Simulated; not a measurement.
# C4H4O2Ti at 2 levels of theory: results, times and hardware

C4H4O2Ti has 11 atoms, and is taken here as neutral and with spin multiplicity 3, which need not be its ground state. A run at the PBE0/def2-SVPD level (192 basis functions) took 60 s, on 2 threads of an Arm Neoverse V2. Every run below took under five minutes.

Neighbour distances include: Ti–O 1.75 to 1.76 Å, Ti–C 2.03 Å, C–C 1.23 Å, O–H 0.96 Å. Single point, run with an electronic-structure code. Settings: def2-SVPD (192 functions); unrestricted. PBE0 took 60 s on 2 threads of an Arm Neoverse V2. Result: energy −1153.72358 hartree.

Another geometry was used too. Neighbour distances include: Ti–O 1.77 Å, Ti–C 2.04 Å, C–C 1.23 Å, O–H 0.97 Å. Single point, computed with an electronic-structure code. Settings: def2-SVP (135 functions); unrestricted; no search from other starts. r²SCAN-D4 took 9.0 s on 2 threads of an Arm Neoverse V2. Result: energy −1154.07953 hartree.

The PBE0/def2-SVPD run was launched with `dft run input.yaml --threads 2 --pin off --max-ram 6090MiB --events-out events.jsonl --progress --plain --runs-dir runs`.

Times are wall-clock times, each measured once on a host shared with other jobs, which makes it rough. The times of the program are those of a development build of December 2026. Unless noted, its times include a search for a lower state from other starts. The results hold for the settings shown, and need not be converged.
